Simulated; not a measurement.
SiHBr3: results and run times by method

SiHBr3 has 5 atoms, and is taken here as neutral and with spin multiplicity 3, which need not be its ground state. A run at the PBE0-D4/def2-TZVP level (187 basis functions) took 25 s, on 4 threads of an Intel Xeon at 2.5 GHz. Every run below took under a minute.

Neighbour distances: Si–Br 2.21 Å, Si–H 1.48 Å. Single points, run with an electronic-structure code. Settings: def2-TZVP (187 functions); unrestricted; no search from other starts. Each one ran with 4 threads of an Intel Xeon at 2.5 GHz.

Method     Energy (hartree)  Wall time  Notes
PBE-D4     −8011.22163       7.0 s      started from an earlier run
r²SCAN-D4  −8012.44494       17 s       started from an earlier run
PBE0-D4    −8011.49783       25 s

No ratio to PBE-D4 is drawn for r²SCAN-D4 or PBE0-D4, because of different settings or a start from an earlier run.

The PBE0-D4 run was launched with:
    dft run in.yaml --threads 4 --pin off --events-out ev --progress --plain --max-ram 3916MiB

Times are wall-clock times, each measured once on a host shared with other jobs, which makes it rough. The times of the program are those of a development build of December 2026. Results belong to these settings; their convergence is not shown here.
